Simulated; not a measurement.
The cost of calculations on CH6B2Si

CH6B2Si has 10 atoms, and is taken here as neutral and with spin multiplicity 1. A run at the r²SCAN-D4/def2-SVP level (90 basis functions) needed 6.0 s, on 1 thread of an AMD EPYC (Zen 3). Every run below took under ten seconds.

Neighbour distances include: B–Si 2.01 Å, B–C 1.40 to 1.51 Å, B–B 1.85 Å, Si–H 1.47 to 1.48 Å. Single points, computed with an electronic-structure code. Each one ran with 1 thread of an AMD EPYC (Zen 3).

Method     Basis                    Energy (hartree)  Wall time  Notes
r²SCAN-D4  def2-SVP (90 functions)  −380.59088        6.0 s      no search from other starts
HF         STO-3G (30 functions)    −375.15069        0.75 s

No ratio is drawn from the two times, since the runs differ in settings.

The r²SCAN-D4/def2-SVP run was launched with:
    dft run input.yaml --threads 1 --pin off --max-ram 2610MiB --events-out events.jsonl --progress --plain --runs-dir runs

Each time is the wall time of a single run on a host shared with other jobs, which makes it rough. The times of the program are those of a development build of December 2026. Unless noted, its times include a search for a lower state from other starts. The results hold for the settings shown, and need not be converged.
